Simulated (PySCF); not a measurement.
# The cost of calculations on C7H6F3N

C7H6F3N (SMILES FC(F)(F)Cc1cccnc1) has 17 atoms, and is taken here as neutral and with spin multiplicity 1. An NMR calculation at the PBE0/pcSseg-1 level (217 basis functions) took 34 s in PySCF, on 1 thread of an Arm Neoverse V2. Every run below took under five minutes.

Neighbour distances: C–F 1.33 to 1.34 Å, C–N 1.33 Å, C–C 1.39 to 1.51 Å, C–H 1.09 to 1.10 Å. NMR calculations, run with PySCF 2.14.0 (with in-house routines). Settings: density fitting.

| Method | Basis | Mean C shielding (ppm) | Mean H shielding (ppm) | HOMO–LUMO gap (eV) | Wall time | Hardware | Notes |
| --- | --- | --- | --- | --- | --- | --- | --- |
| CAM-B3LYP | pcSseg-2 (480 functions) | 48.9 | 24.78 | 8.94 | 1.8 min | 2 threads, Intel Xeon Platinum 8581C (Emerald Rapids) |  |
| PBE0 | pcSseg-1 (217 functions) | 56.8 | 24.55 | 6.70 | 34 s | 1 thread, Arm Neoverse V2 | continuum solvent, dimethylsulfoxide |

No cost ratio is given, since the runs differ in hardware and settings.

Times are wall-clock times, each measured once on a shared host, where other jobs can slow it. Results belong to these settings; their convergence is not shown here.
